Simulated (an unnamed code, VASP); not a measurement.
# CdBr2 at 2 levels of theory: results, times and hardware

The system is a crystal of composition CdBr2. A relaxation of cell and atoms at the r²SCAN+rVV10 level (6 atoms, 6×6×6 k mesh) finished in 45 s in the unnamed code, on 2 threads of an AMD EPYC 9R45 (Zen 5).

Starting cell: 6 atoms, space group I4_1/amd, edges of 6.935 Å, angles of 131.7°, 131.7° and 70.7°, 30.33 Å³ per atom. Relaxation of cell and atoms, computed with the unnamed code. Settings: plane waves to 500 eV with PAW; a 6×6×6 k mesh; no spin polarisation. r²SCAN+rVV10 took 45 s on 2 threads of an AMD EPYC 9R45 (Zen 5). Result: relaxed volume 29.69 Å³/atom, gap 2.96 eV.

The cell is the same as at the start above. Single point with forces and stress, run with VASP 6.6.1. Settings: plane waves to 500 eV with PAW (Br, Cd); a 6×6×6 k mesh; no spin polarisation. PBEsol result: gap 2.33 eV, pressure 0.2 GPa, largest force 0.035 eV/Å.

The r²SCAN+rVV10 run was launched with `dft run input.yaml --threads 2 --pin off --max-ram 2211MiB --backend cpu --events-out ev --progress --plain --runs-dir out`.

Times are wall-clock times, each measured once on a shared host, where other jobs can slow it. The times of the unnamed code are those of a development build of December 2026. Gaps are read on the k mesh, which can miss the band edges. Results belong to these settings; their convergence is not shown here.
